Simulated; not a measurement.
# The cost of calculations on GaSi17N23

The system is a supercell of composition GaSi17N23 with a charge of −1 per cell. A run at the HSE06 level (41 atoms, 1×1×1 shifted k mesh) took 15 s, on one NVIDIA GB300 GPU and 8 threads of an Arm Neoverse V2. Every run below took under a minute.

Cell: 41 atoms, edges of 7.625, 7.625 and 8.731 Å, angles of 90°, 90° and 120°, 10.72 Å³ per atom. Single point with forces, populations and analysis of states, computed with an electronic-structure code. Settings: plane waves to 420 eV with PAW; a 1×1×1 shifted k mesh; spin-polarised; symmetry off. HSE06 took 15 s on one NVIDIA GB300 GPU and 8 threads of an Arm Neoverse V2. Result: gap 1.83 eV, largest force 0.326 eV/Å, net moment 1.00 μB.

Starting cell: 41 atoms, edges of 7.625, 7.625 and 8.731 Å, angles of 90°, 90° and 120°, 10.72 Å³ per atom. Its atoms' positions may differ from those above. Relaxation of the atoms, run with an electronic-structure code. Further output: populations. Settings: plane waves to 420 eV with PAW; a 1×1×1 shifted k mesh; spin-polarised; symmetry off. PBEsol took 7.5 s on one NVIDIA GB300 GPU and 8 threads of an Arm Neoverse V2. Result: gap 0.68 eV, net moment 1.00 μB.

The HSE06 run was launched with `dft run in.yaml --threads 8 --pin off --max-ram 76000MiB --runs-dir r --events-out ev --progress --plain --backend cuda --devices 0,`.

Times are wall-clock times, each measured once on a shared host, where other jobs can slow it. Other jobs may have used the GPU too. The program was a development build of December 2026, and later builds may differ in speed. With spin, its times can include a search for a lower state. Gaps lie between the cell's highest filled and lowest empty level on the k mesh. The 1×1×1 mesh is coarse, and a denser one would cost more. The results hold for the settings shown, and need not be converged.
